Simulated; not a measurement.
# SnH4O2Cl4: results and run times by method

SnH4O2Cl4 has 11 atoms, and is taken here as neutral and with spin multiplicity 3, which need not be its ground state. A run at the PBE0-D4/def2-TZVP level (284 basis functions) took 24 s, on 4 threads of an AMD EPYC 7B13 (Zen 3). Every run below took under a minute.

Neighbour distances: Sn–Cl 2.36 to 2.39 Å, Sn–O 2.33 to 2.34 Å, O–H 0.97 Å. Single points, computed with an electronic-structure code. Settings: def2-TZVP (284 functions); unrestricted; no search from other starts; core potential. Each one ran with 4 threads of an AMD EPYC 7B13 (Zen 3).

| Method | Energy (hartree) | Wall time | Notes |
| --- | --- | --- | --- |
| PBE-D4 | −2207.24534 | 8.0 s | started from an earlier run |
| r²SCAN-D4 | −2208.03174 | 19 s | started from an earlier run |
| PBE0-D4 | −2207.37346 | 24 s |  |

No ratio to PBE-D4 is drawn for r²SCAN-D4 or PBE0-D4, because of different settings or a start from an earlier run.

The PBE0-D4 run was launched with `dft run in.yaml --threads 4 --pin off --events-out ev --progress --plain --max-ram 4787MiB`.

Each time is the wall time of a single run on a shared host, where other jobs can slow it. The times of the program are those of a development build of December 2026. Results belong to these settings; their convergence is not shown here.
